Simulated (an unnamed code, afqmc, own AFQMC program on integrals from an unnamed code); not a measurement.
# The cost of calculations on SiH4O

SiH4O has 6 atoms, and is taken here as neutral and with spin multiplicity 3, which need not be its ground state.

Neighbour distances: Si–H 1.48 Å. No bond of normal length joins SiH3, H and O, which come within 1.28 Å. The geometry need not be a minimum. Single points, run with the unnamed code.

| Method | Basis | Energy (hartree) | Correlation energy (hartree) | Wall time | Hardware | Notes |
| --- | --- | --- | --- | --- | --- | --- |
| BLYP | cc-pVDZ (52 functions) | −366.91712 | – | 10 s | 1 thread, Arm Neoverse V2 | unrestricted |
| PBE | cc-pVDZ (52 functions) | −366.69978 | – | 9.5 s | 1 thread, Arm Neoverse V2 | unrestricted |
| r²SCAN | cc-pVDZ (52 functions) | −366.87543 | – | 26 s | 1 thread, Arm Neoverse V2 | unrestricted |
| HF | cc-pVDZ (52 functions) | −365.98486 | – | 0.93 s | 1 thread, Arm Neoverse V2 | unrestricted |
| B3LYP | cc-pVDZ (52 functions) | −366.96552 | – | 16 s | 1 thread, Arm Neoverse V2 | unrestricted |
| PBE0 | cc-pVDZ (52 functions) | −366.73348 | – | 7.5 s | 1 thread, Arm Neoverse V2 | unrestricted |
| ωB97M-V | cc-pVDZ (52 functions) | −366.86975 | – | 48 s | 1 thread, Arm Neoverse V2 | unrestricted |
| B2PLYP | cc-pVDZ (52 functions) | −366.73785 | – | 17 s | 1 thread, Arm Neoverse V2 | 6 frozen orbitals; unrestricted |
| MP2 | cc-pVDZ (52 functions) | −366.22814 | −0.24328 | 0.72 s | 1 thread, Arm Neoverse V2 | 6 frozen orbitals; unrestricted; no search from other starts; also forces |
| RPA@PBE | cc-pVDZ (52 functions) | −366.44539 | −0.48947 | 23 s | 1 thread, Arm Neoverse V2 | 6 frozen orbitals; unrestricted |
| MRCISD+Q(4,4) | cc-pVDZ (52 functions) | −366.27971 | – | 2.6 s | 1 thread, Arm Neoverse V2 | frozen core; restricted open-shell |
| BCCD | cc-pVDZ (52 functions) | −366.27557 | −0.29071 | 4.1 s | 1 thread, Arm Neoverse V2 | 6 frozen orbitals; unrestricted |
| CCSD(T) | cc-pVDZ (52 functions) | −366.28136 | −0.29650 | 4.1 s | 1 thread, Arm Neoverse V2 | 6 frozen orbitals; unrestricted |
| CCSD(T) | def2-QZVPP (247 functions) | −366.43586 | −0.39825 | 9.5 s | 1 × NVIDIA H100 + 1 thread, AMD EPYC 7R13 (Zen 3) | 6 frozen orbitals; unrestricted |
| CCSDT(Q) | cc-pVDZ (52 functions) | −366.28291 | −0.29805 | 62 s | 1 thread, Arm Neoverse V2 | 6 frozen orbitals; unrestricted |

No ratio to PBE/cc-pVDZ is drawn for the higher levels, because of different hardware or settings or searches for a lower state. CCSDT(Q)/cc-pVDZ lies 1.55 millihartree below CCSD(T)/cc-pVDZ.

The geometry is the same as above. Single point, run with afqmc (an in-house AFQMC program). Settings: cc-pVTZ (120 functions); unrestricted; 14 correlated electrons; integrals made beforehand. AFQMC/HF (phaseless, with the HF trial state; statistical error 1.03 millihartree) result: energy −366.39554 hartree.

The AFQMC/HF/cc-pVTZ run was launched with `afqmc ham --method phaseless --trial hf --walkers 600 --populations 10 --least-time 40 --time-step 0.005 --steps-per-block 20 --equilibration-blocks 112 --max-blocks 4000 --target-error 0.0011 --factor-cut 1e-05 --start spin_pure --seed 2376 --taylor-order 6`.

Times are wall-clock times, each measured once on a host shared with other jobs, which makes it rough. Other jobs may have used the GPU too. The times of the unnamed code are those of a development build of December 2026. Unless noted, its times include a search for a lower state from other starts. Results belong to these settings; their convergence is not shown here.
